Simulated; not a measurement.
CH5BeNS at 3 levels of theory: results, times and hardware

CH5BeNS (SMILES C[NH][Be][SH]) has 9 atoms, and is taken here as neutral and with spin multiplicity 1. A run at the CCSD(T)/def2-TZVP level (148 basis functions) finished in 23 s, on 2 threads of an AMD EPYC 7R43 (Zen 3). Every run below took under a minute.

Neighbour distances include: Be–S 1.91 Å, C–N 1.45 Å, Be–N 1.50 Å, S–H 1.35 Å. Single points, computed with an electronic-structure code. Hardware for each run: 2 threads of an AMD EPYC 7R43 (Zen 3).

Method   Basis                       Energy (hartree)  Correlation energy (hartree)  HOMO–LUMO gap (eV)  Dipole (D)  Wall time  Notes
PBE0     def2-TZVPD (187 functions)  −508.64865        –                             6.50                2.01        5.1 s      also forces
CCSD(T)  def2-TZVP (148 functions)   −508.21112        −0.68933                      –                   –           23 s       7 frozen orbitals

No cost ratio is given, since the runs differ in settings.

Another geometry was used too. Neighbour distances include: Be–S 1.92 Å, C–N 1.46 Å, Be–N 1.50 Å, S–H 1.32 Å. Single point, run with an electronic-structure code. Settings: def2-SVP (80 functions); no search from other starts. r²SCAN-D4 took 1.5 s on 2 threads of an AMD EPYC 7R43 (Zen 3). Result: energy −508.56820 hartree.

The CCSD(T)/def2-TZVP run was launched with:
    dft run input.yaml --threads 2 --pin off --max-ram 4350MiB --events-out events.jsonl --progress --plain --runs-dir runs

Times are wall-clock times, each measured once on a host shared with other jobs, which makes it rough. The times of the program are those of a development build of December 2026. Unless noted, its times include a search for a lower state from other starts. Results belong to these settings; their convergence is not shown here.
